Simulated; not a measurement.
# Timings for AlH2O2Cl3: PBE, CCSD(T) and more

AlH2O2Cl3 has 8 atoms, and is taken here as neutral and with spin multiplicity 1. A run at the CCSD(T)/def2-TZVPP level (258 basis functions) finished in 2.3 min, on 8 threads of an Intel Xeon at 2.5 GHz.

Neighbour distances: Al–Cl 2.08 to 2.13 Å, Al–O 1.96 Å, O–O 1.42 Å, O–H 0.97 to 0.98 Å. The geometry need not be a minimum. Single points, run with an electronic-structure code. Each one ran with 8 threads of an Intel Xeon at 2.5 GHz.

| Method | Basis | Energy (hartree) | Correlation energy (hartree) | HOMO–LUMO gap (eV) | Wall time | Notes |
| --- | --- | --- | --- | --- | --- | --- |
| LDA | def2-TZVPP (258 functions) | −1768.37581 | – | – | 2.6 s |  |
| PBE-D4 | def2-TZVPP (258 functions) | −1774.10555 | – | – | 3.3 s |  |
| B97M-V | def2-TZVPP (258 functions) | −1774.49272 | – | – | 8.1 s |  |
| r²SCAN-D4 | def2-TZVPP (258 functions) | −1774.77091 | – | – | 5.5 s |  |
| HF | STO-3G (48 functions) | −1751.85839 | – | – | 0.56 s |  |
| B3LYP-D4 | def2-TZVPP (258 functions) | −1775.02933 | – | – | 4.6 s |  |
| PBE0-D4 | def2-TZVPP (258 functions) | −1774.23373 | – | 7.63 | 5.0 s |  |
| ωB97M-V | def2-TZVPP (258 functions) | −1774.83425 | – | – | 9.6 s |  |
| B2PLYP | def2-TZVPP (258 functions) | −1774.35299 | – | – | 7.5 s | 22 frozen orbitals |
| MP2 | def2-QZVPP (454 functions) | −1772.85975 | −1.23575 | – | 26 s | 22 frozen orbitals |
| RPA@PBE | def2-TZVPP (258 functions) | −1773.29021 | −1.79109 | – | 6.0 s | 22 frozen orbitals |
| CCSD(T) | def2-TZVPP (258 functions) | −1772.80284 | −1.23104 | – | 2.3 min | 22 frozen orbitals |

At the same numerical settings on the same kind of machine, B2PLYP/def2-TZVPP took about 2.3 times as long as PBE-D4/def2-TZVPP, RPA@PBE/def2-TZVPP about 1.8 times and CCSD(T)/def2-TZVPP about 41 times. No ratio to PBE-D4/def2-TZVPP is drawn for MP2/def2-QZVPP, since the runs differ in settings.

The CCSD(T)/def2-TZVPP run was launched with `dft run in.yaml --threads 8 --pin off --events-out ev --progress --plain --max-ram 19148MiB`.

Each time is the wall time of a single run on a shared host, where other jobs can slow it. The program was a development build of December 2026, and later builds may differ in speed. Unless noted, its times include a search for a lower state from other starts. Results belong to these settings; their convergence is not shown here.
